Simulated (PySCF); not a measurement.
# C6H13GeN at 2 levels of theory: results, times and hardware

C6H13GeN (SMILES CC[CH]1C=C[CH2][GeH]1[NH2]) has 21 atoms, and is taken here as neutral and with spin multiplicity 1. An NMR calculation at the PBE0/pcSseg-1 level (225 basis functions) needed 90 s in PySCF, on 1 thread of an Arm Neoverse N1.

Neighbour distances include: Ge–N 1.84 Å, Ge–C 1.97 to 1.99 Å, C–C 1.34 to 1.53 Å, Ge–H 1.54 Å. NMR calculations, computed with PySCF 2.14.0 (with in-house routines). Settings: pcSseg-1 (225 functions); density fitting. Each run used 1 thread of an Arm Neoverse N1.

| Method | Mean C shielding (ppm) | Mean H shielding (ppm) | HOMO–LUMO gap (eV) | Wall time | Notes |
| --- | --- | --- | --- | --- | --- |
| PBE0 | 119.1 | 29.23 | 7.29 | 90 s | also field gradients |
| mPW1PW91 | 118.2 | 29.28 | 7.31 | 77 s |  |

No ratio is drawn from the two times, since the runs differ in settings.

Times are wall-clock times, each measured once on a shared host, where other jobs can slow it. The results hold for the settings shown, and need not be converged.
